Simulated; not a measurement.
# Li9Cl9 at 8 levels of theory: results, times and hardware

Li9Cl9 has 18 atoms, and is taken here as neutral and with spin multiplicity 1. A run at the MP2/def2-SVP level (243 basis functions) needed 13 s, on 4 threads of an Arm Neoverse V1, building on an earlier run. Every run below took under five minutes.

Neighbour distances: Li–Cl 2.26 to 2.56 Å, Li–Li 3.01 to 3.17 Å. Single points, computed with an electronic-structure code. Settings: no search from other starts; started from an earlier run. Each run used 4 threads of an Arm Neoverse V1.

| Method | Basis | Energy (hartree) | Correlation energy (hartree) | HOMO–LUMO gap (eV) | Dipole (D) | Wall time | Notes |
| --- | --- | --- | --- | --- | --- | --- | --- |
| BLYP-D4 | def2-TZVP (459 functions) | −4210.80750 | – | 5.66 | – | 23 s |  |
| PBE-D4 | def2-TZVP (459 functions) | −4208.92886 | – | 5.80 | – | 17 s |  |
| r²SCAN-D4 | def2-TZVP (459 functions) | −4210.54075 | – | 6.74 | 4.04 | 41 s | also forces |
| HF | 6-31G (198 functions) | −4203.56587 | – | 12.78 | – | 7.0 s |  |
| B3LYP-D4 | 6-31G (198 functions) | −4210.71092 | – | 7.37 | – | 16 s |  |
| PBE0-D4 | def2-TZVP (459 functions) | −4209.31614 | – | 7.75 | 3.98 | 81 s | also forces |
| r²SCAN0-D4 | def2-TZVP (459 functions) | −4210.51631 | – | 8.34 | – | 70 s |  |
| MP2 | def2-SVP (243 functions) | −4203.86004 | −1.33542 | – | – | 13 s | 45 frozen orbitals |

No ratio to PBE-D4/def2-TZVP is drawn for the higher levels, because of different settings or a start from an earlier run.

The MP2/def2-SVP run was launched with `dft run in.yaml --threads 4 --pin off --events-out ev --progress --plain --max-ram 9574MiB`.

Each time is the wall time of a single run on a host shared with other jobs, which makes it rough. The times of the program are those of a development build of December 2026. Results belong to these settings; their convergence is not shown here.
